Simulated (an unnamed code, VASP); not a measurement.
# Timings for InB3As4: PBE, HSE06 and more

The system is a crystal of composition InB3As4. A run at the HSE06 level (8 atoms, 4×4×2 k mesh) took 6.9 min in the unnamed code, on 4 threads of an Intel Xeon at 2.5 GHz (Skylake/Cascade Lake).

Cell: 8 atoms, space group Cm, edges of 6.263, 6.263 and 6.399 Å, angles of 98.8°, 98.8° and 33.1°, 16.92 Å³ per atom. Single points with forces, stress and bands on a path, computed with the unnamed code. Settings: no spin polarisation. Each one ran with 4 threads of an Intel Xeon at 2.5 GHz (Skylake/Cascade Lake).

| Method | Basis | k mesh | Gap (eV) | Pressure (GPa) | Largest force (eV/Å) | Wall time | Notes |
| --- | --- | --- | --- | --- | --- | --- | --- |
| PBE | PAW, 420 eV | 8×8×4 | none | 1.9 | 0.243 | 39 s | also fields on a grid |
| r²SCAN | PAW, 500 eV | 8×8×4 | none | 0.0 | 0.010 | 62 s |  |
| HSE06 | PAW, 420 eV | 4×4×2 | 0.37 | −0.9 | 0.086 | 6.9 min |  |

No ratio to PBE is drawn for r²SCAN or HSE06, since the runs differ in settings.

Starting cell: 8 atoms, space group Cm, edges of 6.295, 6.295 and 6.462 Å, angles of 98.7°, 98.7° and 33°, 17.20 Å³ per atom. Relaxation of cell and atoms, computed with VASP 6.6.1. Settings: plane waves to 600 eV with PAW (As, B, In_d); a 6×6×4 k mesh; no spin polarisation; r²SCAN. Result: relaxed volume 16.93 Å³/atom, no gap.

The HSE06 run was launched with `dft run input.yaml --threads 4 --pin off --max-ram 6451MiB --backend cpu --events-out ev --progress --plain --runs-dir out`.

Each time is the wall time of a single run on a shared host, where other jobs can slow it. The unnamed code was a development build of December 2026, and later builds may differ in speed. Gaps are read on the k mesh, which can miss the band edges. The results hold for the settings shown, and need not be converged.
